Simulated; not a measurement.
# What HF and r²SCAN cost for CH2AlGeO

CH2AlGeO (SMILES [CH2][Al][O][Ge]) has 6 atoms, and is taken here as neutral and with spin multiplicity 2. A run at the r²SCAN-D4/def2-SVP level (88 basis functions) needed 2.6 s, on 2 threads of an Intel Xeon 6975P-C (Granite Rapids). Every run below took under ten seconds.

Neighbour distances: Ge–O 1.82 Å, Al–O 1.68 Å, Al–C 1.89 Å, C–H 1.11 Å. Single points, computed with an electronic-structure code. Settings: unrestricted. Hardware for each run: 2 threads of an Intel Xeon 6975P-C (Granite Rapids).

| Method | Basis | Energy (hartree) | Wall time | Notes |
| --- | --- | --- | --- | --- |
| r²SCAN-D4 | def2-SVP (88 functions) | −2433.38275 | 2.6 s | no search from other starts |
| HF | STO-3G (39 functions) | −2403.00863 | 1.4 s |  |

No cost ratio is given, since the runs differ in settings.

The r²SCAN-D4/def2-SVP run was launched with `dft run input.yaml --threads 2 --pin off --max-ram 4350MiB --events-out events.jsonl --progress --plain --runs-dir runs`.

Each time is the wall time of a single run on a shared host, where other jobs can slow it. The times of the program are those of a development build of December 2026. Unless noted, its times include a search for a lower state from other starts. The results hold for the settings shown, and need not be converged.
